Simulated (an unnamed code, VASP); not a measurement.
# Timings for Sn16S15: PBE and r²SCANh

The system is a supercell of composition Sn16S15 with a charge of +2 per cell. A run at the r²SCANh level (31 atoms, 1×1×1 k mesh) needed 3.4 min in VASP, on one NVIDIA H100 GPU and 1 MPI rank on an AMD EPYC 7R13 (Zen 3).

Cell: 31 atoms, edges of 11.457, 8.049 and 8.905 Å, angles of 90°, 26.49 Å³ per atom. Single point with forces, stress and fields on a grid, run with VASP 6.6.1. Settings: plane waves to 440 eV with PAW (S, Sn_d); a 1×1×1 k mesh; no spin polarisation. r²SCANh (PRECFOCK = Fast) took 3.4 min on one NVIDIA H100 GPU and 1 MPI rank on an AMD EPYC 7R13 (Zen 3). Result: largest force 0.351 eV/Å.

The time of r²SCANh includes a first step with PBE, which took 40 s. A busy host probably lengthened the run of r²SCANh.

Starting cell: 31 atoms, edges of 11.457, 8.049 and 8.905 Å, angles of 90°, 26.49 Å³ per atom. Its atoms' positions may differ from those above. Relaxation of the atoms, computed with the unnamed code. Settings: plane waves to 420 eV with PAW (an earlier set); a 1×1×1 k mesh; no spin polarisation; PBE. Result: gap 1.10 eV.

Each step of the r²SCANh run was launched with `mpirun -np 1 vasp_gam > vasp.out`.

Times are wall-clock times, each measured once on a host shared with other jobs, which makes it rough. Other jobs may have used the GPU too. Gaps lie between the cell's highest filled and lowest empty level on the k mesh. The 1×1×1 mesh is coarse, and a denser one would cost more. The results hold for the settings shown, and need not be converged.
